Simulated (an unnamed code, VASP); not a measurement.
# Timings for NaAl16O24: PBE, HSE06 and more

The system is a supercell of composition NaAl16O24 with a charge of +1 per cell. A run at the HSE06 level (41 atoms, 1×1×1 shifted k mesh) took 5.4 s in the unnamed code, on one NVIDIA H100 GPU and 2 threads of an AMD EPYC 7R13 (Zen 3), building on an earlier run.

Cell: 41 atoms, edges of 5.181, 10.361 and 10.361 Å, angles of 55.3°, 8.54 Å³ per atom. Single points with forces, run with the unnamed code. Settings: a 1×1×1 shifted k mesh; no spin polarisation. Each run used one NVIDIA H100 GPU and 2 threads of an AMD EPYC 7R13 (Zen 3).

| Method | Basis | Gap (eV) | Largest force (eV/Å) | Wall time | Notes |
| --- | --- | --- | --- | --- | --- |
| LDA | PAW (an earlier set), 420 eV | 6.66 | 0.139 | 2.8 s |  |
| PBE | PAW (an earlier set), 550 eV | 6.73 | 0.004 | 1.9 s |  |
| r²SCAN | PAW (an earlier set), 500 eV | 7.62 | 0.097 | 2.2 s |  |
| HSE06 | PAW (an earlier set), 420 eV | 8.66 | 0.128 | 5.4 s | started from an earlier run; also populations and analysis of states |

No ratio to PBE is drawn for r²SCAN or HSE06, since the runs differ in settings. From LDA to HSE06 the gap goes from 6.66 to 8.66 eV.

The cell is the same as above. Single points with forces, stress and fields on a grid, run with VASP 6.6.1. Settings: no spin polarisation.

| Method | Basis | k mesh | Largest force (eV/Å) | Hardware | Notes |
| --- | --- | --- | --- | --- | --- |
| PBE | PAW (Al, Na_pv, O), 520 eV | 1×1×1 | 0.786 | 1 MPI rank, AMD EPYC (Zen 4) |  |
| r²SCAN | PAW (Al, Na_pv, O), 580 eV | 1×1×1 shifted | 0.097 | 1 MPI rank, Intel Xeon | symmetry off |
| HSE06 | PAW (Al, Na_pv, O), 520 eV | 1×1×1 shifted | 0.113 | 1 MPI rank, Intel Xeon | PRECFOCK = Fast; symmetry off |

Each step of the HSE06 (VASP) run was launched with `mpirun -np 1 vasp_std > vasp.out`.

Times are wall-clock times, each measured once on a shared host, where other jobs can slow it. Other jobs may have used the GPU too. The times of the unnamed code are those of a development build of December 2026. Gaps lie between the cell's highest filled and lowest empty level on the k mesh. The 1×1×1 mesh is coarse, and a denser one would cost more. The results hold for the settings shown, and need not be converged.
